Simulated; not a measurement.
# Timings for Be3H12O3: PBE, PBE0 and more

Be3H12O3 has 18 atoms, and is taken here with a charge of +1 and with spin multiplicity 2. A run at the PBE0-D4/def2-TZVP level (222 basis functions) took 4.4 s, on 4 threads of an Intel Xeon Platinum 8488C (Sapphire Rapids). Every run below took under ten seconds.

Neighbour distances: Be–O 1.89 Å, O–H 0.98 Å, Be–H 1.38 Å. Single points, run with an electronic-structure code. Settings: def2-TZVP (222 functions); unrestricted; no search from other starts. Each one ran with 4 threads of an Intel Xeon Platinum 8488C (Sapphire Rapids).
- PBE-D4 (started from an earlier run): 2.4 s; energy −276.52809 hartree
- LC-ωPBE (started from an earlier run): 9.0 s; energy −276.66035 hartree
- PBE0-D4: 4.4 s; energy −276.53537 hartree

No ratio to PBE-D4 is drawn for LC-ωPBE or PBE0-D4, because of different settings or a start from an earlier run.

The PBE0-D4 run was launched with `dft run in.yaml --threads 4 --pin off --events-out ev --progress --plain --max-ram 4787MiB`.

Times are wall-clock times, each measured once on a host shared with other jobs, which makes it rough. The times of the program are those of a development build of December 2026. Results belong to these settings; their convergence is not shown here.
